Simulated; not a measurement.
# The cost of calculations on C2H9ClGeSi

C2H9ClGeSi (SMILES [CH3][GeH]([Cl])[CH2][SiH3]) has 14 atoms, and is taken here as neutral and with spin multiplicity 1. A run at the CCSD(T)/def2-SVP level (141 basis functions) needed 6.3 s, on 4 threads of an AMD EPYC 9R45 (Zen 5). Every run below took under ten seconds.

Neighbour distances include: Ge–Cl 2.20 Å, Ge–C 1.96 to 1.97 Å, Si–C 1.89 Å, Ge–H 1.54 Å. Single points, computed with an electronic-structure code. Each one ran with 4 threads of an AMD EPYC 9R45 (Zen 5).

| Method | Basis | Energy (hartree) | Correlation energy (hartree) | Wall time | Notes |
| --- | --- | --- | --- | --- | --- |
| MP2 | def2-TZVPP (320 functions) | −2905.82614 | −0.93198 | 2.6 s | 21 frozen orbitals |
| CCSD(T) | def2-SVP (141 functions) | −2905.12063 | −0.84095 | 6.3 s | 21 frozen orbitals |

No ratio is drawn from the two times, since the runs differ in settings.

Another geometry was used too. Neighbour distances include: Ge–Cl 2.12 Å, Ge–C 1.98 to 1.99 Å, Si–C 1.90 Å, Ge–H 1.53 Å. Single point, run with an electronic-structure code. Settings: def2-SVP (141 functions); no search from other starts. r²SCAN-D4 took 0.66 s on 4 threads of an AMD EPYC 9R45 (Zen 5). Result: energy −2907.70921 hartree.

The CCSD(T)/def2-SVP run was launched with `dft run input.yaml --threads 4 --pin off --max-ram 7830MiB --events-out events.jsonl --progress --plain --runs-dir runs`.

Each time is the wall time of a single run on a host shared with other jobs, which makes it rough. The program was a development build of December 2026, and later builds may differ in speed. Unless noted, its times include a search for a lower state from other starts. The results hold for the settings shown, and need not be converged.
